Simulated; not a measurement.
# How long does CCSD(T) take for MgSiH3Cl?

MgSiH3Cl has 6 atoms, and is taken here as neutral and with spin multiplicity 1. A run at the CCSD(T)/def2-TZVPP level (158 basis functions) needed 16 s, on 2 threads of an Intel Xeon Platinum 8488C (Sapphire Rapids). Every run below took under a minute.

Neighbour distances: Si–Cl 2.06 Å, Si–H 1.48 Å. No bond of normal length joins SiH3Cl and Mg, which come within 3.45 Å. Single points, computed with an electronic-structure code. Settings: def2-TZVPP (158 functions). Each one ran with 2 threads of an Intel Xeon Platinum 8488C (Sapphire Rapids).
- PBE-D4: 1.1 s; energy −951.16036 hartree
- r²SCAN-D4: 2.1 s; energy −951.53316 hartree
- B3LYP-D4: 1.6 s; energy −951.69896 hartree
- PBE0-D4: 1.6 s; energy −951.24695 hartree, HOMO–LUMO gap 4.41 eV
- ωB97M-V: 4.4 s; energy −951.56370 hartree
- CCSD(T) (11 frozen orbitals): 16 s; energy −950.42858 hartree, correlation energy −0.57898 hartree

With matching settings and hardware, r²SCAN-D4 took about 1.8 times as long as PBE-D4, ωB97M-V about 3.8 times and CCSD(T) about 13 times.

The CCSD(T) run was launched with `dft run in.yaml --threads 2 --pin off --events-out ev --progress --plain --max-ram 4352MiB`.

Times are wall-clock times, each measured once on a shared host, where other jobs can slow it. The times of the program are those of a development build of December 2026. Unless noted, its times include a search for a lower state from other starts. Results belong to these settings; their convergence is not shown here.
